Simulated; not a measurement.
The cost of calculations on CH6AlClOSi

CH6AlClOSi has 11 atoms, and is taken here as neutral and with spin multiplicity 1. A run at the CCSD(T)/def2-TZVPP level (272 basis functions) took 3.4 min, on 4 threads of an Arm Neoverse V2.

Neighbour distances include: Al–Cl 2.26 Å, Si–C 1.91 Å, Al–C 2.02 Å, C–O 1.31 Å. Single points, computed with an electronic-structure code. Each one ran with 4 threads of an Arm Neoverse V2.

Method     Basis                       Energy (hartree)  Correlation energy (hartree)  HOMO–LUMO gap (eV)  Dipole (D)  Wall time  Notes
LDA        def2-TZVPP (272 functions)  −1104.48760       –                             2.96                –           1.8 s
revPBE-D4  def2-TZVPP (272 functions)  −1108.91737       –                             3.18                –           2.8 s
B97M-V     def2-TZVPP (272 functions)  −1108.85665       –                             3.70                –           12 s
r²SCAN-D4  def2-TZVPP (272 functions)  −1108.98215       –                             3.60                4.23        7.0 s      also forces
HF         pcseg-2 (246 functions)     −1108.90256       –                             –                   –           1.6 s      density fitting; scalar-relativistic
HSE06-D4   def2-TZVPP (272 functions)  −1108.58363       –                             4.61                –           4.5 s
LC-ωPBE    def2-TZVPP (272 functions)  −1108.74901       –                             10.43               –           3.9 s
PBE0-D4    def2-TZVPP (272 functions)  −1108.61041       –                             5.39                –           4.6 s
B2PLYP     def2-TZVPP (272 functions)  −1108.66601       –                             –                   –           8.0 s      17 frozen orbitals
MP2        def2-QZVPP (504 functions)  −1107.53611       −0.86183                      –                   –           33 s       17 frozen orbitals
RPA@PBE    def2-TZVPP (272 functions)  −1107.94615       −1.38633                      –                   –           7.0 s      17 frozen orbitals
CCSD(T)    def2-TZVPP (272 functions)  −1107.53276       −0.89297                      –                   –           3.4 min    17 frozen orbitals

With matching settings and hardware, B2PLYP/def2-TZVPP took about 4.6 times as long as LDA/def2-TZVPP, RPA@PBE/def2-TZVPP about 4.0 times and CCSD(T)/def2-TZVPP about 120 times. No ratio to LDA/def2-TZVPP is drawn for r²SCAN-D4/def2-TZVPP or MP2/def2-QZVPP, since the runs differ in settings.

The CCSD(T)/def2-TZVPP run was launched with:
    dft run in.yaml --threads 4 --pin off --events-out ev --progress --plain --max-ram 10444MiB

Each time is the wall time of a single run on a shared host, where other jobs can slow it. The times of the program are those of a development build of December 2026. Unless noted, its times include a search for a lower state from other starts. The results hold for the settings shown, and need not be converged.
